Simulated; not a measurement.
# LiSi63C63 at 3 levels of theory: results, times and hardware

The system is a supercell of composition LiSi63C63 with a charge of +2 per cell. A run at the HSE06 level (127 atoms, 1×1×1 shifted k mesh) finished in 78 s, on one NVIDIA H100 GPU and 4 threads of an AMD EPYC 7R13 (Zen 3), building on an earlier run. Every run below took under five minutes.

Cell: 127 atoms, edges of 12.388 Å, angles of 60°, 10.58 Å³ per atom. Single points with forces, computed with an electronic-structure code. Settings: spin-polarised; total moment held. Each run used one NVIDIA H100 GPU and 4 threads of an AMD EPYC 7R13 (Zen 3).

| Method | Basis | k mesh | Gap (eV) | Largest force (eV/Å) | Net moment (μB) | Wall time | Notes |
| --- | --- | --- | --- | --- | --- | --- | --- |
| PBE | PAW (an earlier set), 420 eV | 2×2×2 shifted | 0.13 | 0.293 | 1.00 | 27 s | started from an earlier run; also populations, field gradients and analysis of states |
| r²SCAN | PAW (an earlier set), 500 eV | 2×2×2 shifted | 0.41 | 0.487 | 1.00 | 15 s |  |
| HSE06 | PAW (an earlier set), 420 eV | 1×1×1 shifted | – | 0.571 | – | 78 s | started from an earlier run; also populations, field gradients and analysis of states |

No ratio to PBE is drawn for r²SCAN or HSE06, since the runs differ in settings. At one k point in this cell, the results of HSE06 may be off.

Times are wall-clock times, each measured once on a host shared with other jobs, which makes it rough. Other jobs may have used the GPU too. The program was a development build of December 2026, and later builds may differ in speed. With spin, its times can include a search for a lower state. Gaps lie between the cell's highest filled and lowest empty level on the k mesh. The results hold for the settings shown, and need not be converged.
